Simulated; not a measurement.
How long does HSE06 take for HfSn31Te32?

The system is a supercell of composition HfSn31Te32 with a charge of +2 per cell. A run at the HSE06 level (64 atoms, 1×1×1 shifted k mesh) needed 63 s, on one NVIDIA GB200 GPU and 8 threads of an Arm Neoverse V2.

Cell: 64 atoms, edges of 12.569 Å, angles of 90°, 31.03 Å³ per atom. Single point with forces, populations and analysis of states, run with an electronic-structure code. Settings: plane waves to 420 eV with PAW; a 1×1×1 shifted k mesh; no spin polarisation; symmetry off. HSE06 took 63 s on one NVIDIA GB200 GPU and 8 threads of an Arm Neoverse V2. Result: largest force 0.064 eV/Å.

At one k point in this cell, the results of HSE06 may be off.

Starting cell: 64 atoms, edges of 12.569 Å, angles of 90°, 31.03 Å³ per atom. Its atoms' positions may differ from those above. Relaxation of the atoms, run with an electronic-structure code. Further output: populations. Settings: plane waves to 420 eV with PAW; a 1×1×1 shifted k mesh; no spin polarisation; symmetry off. PBEsol took 6.1 s on one NVIDIA GB200 GPU and 8 threads of an Arm Neoverse V2. Result: gap 0.92 eV.

The HSE06 run was launched with:
    dft run in.yaml --threads 8 --pin off --max-ram 118750MiB --runs-dir r --events-out ev --progress --plain --backend cuda --devices 0, --max-vram 170GiB

Each time is the wall time of a single run on a shared host, where other jobs can slow it. Other jobs may have used the GPU too. The times of the program are those of a development build of December 2026. Gaps lie between the cell's highest filled and lowest empty level on the k mesh. Results belong to these settings; their convergence is not shown here.
